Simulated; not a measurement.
# C3H6FNO at 11 levels of theory: results, times and hardware

C3H6FNO (SMILES C=C(N)OCF) has 12 atoms, and is taken here as neutral and with spin multiplicity 1. A run at the CCSD(T)/def2-TZVPP level (270 basis functions) needed 5.3 min, on 4 threads of an Arm Neoverse V2.

Neighbour distances include: C–F 1.37 Å, C–O 1.38 Å, C–N 1.39 Å, C–C 1.33 Å. Single points, computed with an electronic-structure code. Hardware for each run: 4 threads of an Arm Neoverse V2.

| Method | Basis | Energy (hartree) | Correlation energy (hartree) | HOMO–LUMO gap (eV) | Dipole (D) | Wall time | Notes |
| --- | --- | --- | --- | --- | --- | --- | --- |
| LDA | def2-TZVPP (270 functions) | −345.16481 | – | 5.05 | – | 1.3 s |  |
| revPBE-D4 | def2-TZVPP (270 functions) | −347.78232 | – | 5.09 | – | 2.1 s |  |
| B97M-V | def2-TZVPP (270 functions) | −347.79743 | – | 5.64 | – | 9.5 s |  |
| r²SCAN-D4 | def2-TZVPP (270 functions) | −347.68811 | – | 5.60 | 2.99 | 4.9 s | also forces |
| HSE06-D4 | def2-TZVPP (270 functions) | −347.47440 | – | 6.44 | – | 3.1 s |  |
| PBE0-D4 | def2-TZVPP (270 functions) | −347.49172 | – | 7.22 | – | 2.9 s |  |
| ωB97X-V | def2-TZVPP (270 functions) | −347.75417 | – | 11.53 | – | 7.5 s |  |
| PBE-QIDH | def2-TZVPP (270 functions) | −347.43455 | – | – | – | 6.5 s | 6 frozen orbitals |
| MP2 | def2-QZVPP (522 functions) | −347.25193 | −1.27352 | – | – | 36 s | 6 frozen orbitals |
| RPA@PBE | def2-TZVPP (270 functions) | −347.75226 | −1.85792 | – | – | 7.0 s | 6 frozen orbitals |
| CCSD(T) | def2-TZVPP (270 functions) | −347.22374 | −1.26094 | – | – | 5.3 min | 6 frozen orbitals |

At the same numerical settings on the same kind of machine, PBE-QIDH/def2-TZVPP took about 5.0 times as long as LDA/def2-TZVPP, RPA@PBE/def2-TZVPP about 5.4 times and CCSD(T)/def2-TZVPP about 250 times. No ratio to LDA/def2-TZVPP is drawn for r²SCAN-D4/def2-TZVPP or MP2/def2-QZVPP, since the runs differ in settings.

The CCSD(T)/def2-TZVPP run was launched with `dft run in.yaml --threads 4 --pin off --events-out ev --progress --plain --max-ram 10444MiB`.

Each time is the wall time of a single run on a shared host, where other jobs can slow it. The program was a development build of December 2026, and later builds may differ in speed. Unless noted, its times include a search for a lower state from other starts. The results hold for the settings shown, and need not be converged.
